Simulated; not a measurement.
The cost of calculations on SiNH3

SiNH3 has 5 atoms, and is taken here as neutral and with spin multiplicity 5, which need not be its ground state. A run at the CCSDT(Q)/cc-pVDZ level (47 basis functions) took 41 s, on 1 thread of an Arm Neoverse V1. Every run below took under a minute.

Neighbour distances: Si–N 1.75 Å, Si–H 1.50 Å, N–H 1.02 Å. Single points, computed with an electronic-structure code. Settings: cc-pVDZ (47 functions). Hardware for each run: 1 thread of an Arm Neoverse V1.

Method          Energy (hartree)  Correlation energy (hartree)  Dipole (D)  Wall time  Notes
PBE             −345.46164        –                             –           7.5 s      unrestricted
revPBE          −345.60965        –                             –           7.5 s      unrestricted
r²SCAN          −345.62653        –                             1.91        11 s       unrestricted; also forces
HF              −344.81898        –                             –           0.66 s     unrestricted
B3LYP           −345.69692        –                             –           2.0 s      unrestricted
HSE06           −345.48362        –                             –           2.3 s      unrestricted
PBE0            −345.49280        –                             2.14        2.3 s      unrestricted; also forces
B2PLYP          −345.48516        –                             –           2.0 s      6 frozen orbitals; unrestricted
MP2             −345.01066        −0.19168                      –           0.87 s     6 frozen orbitals; unrestricted
RPA@PBE         −345.19037        −0.41186                      –           10 s       6 frozen orbitals; unrestricted
SC-NEVPT2(4,6)  −345.00959        –                             –           0.60 s     frozen core; restricted open-shell; no search from other starts; density fitting
CCSD(T)         −345.05682        −0.23784                      –           7.5 s      6 frozen orbitals; unrestricted; also forces
CCSDT(Q)        −345.05876        −0.23978                      –           41 s       6 frozen orbitals; unrestricted

No ratio to PBE is drawn for the higher levels, because of different settings or searches for a lower state. CCSDT(Q) lies 1.94 millihartree below CCSD(T).

The CCSDT(Q) run was launched with:
    dft run in.yaml --threads 1 --pin off --events-out ev --progress --plain --max-ram 2393MiB

Each time is the wall time of a single run on a host shared with other jobs, which makes it rough. The times of the program are those of a development build of December 2026. Unless noted, its times include a search for a lower state from other starts. The results hold for the settings shown, and need not be converged.
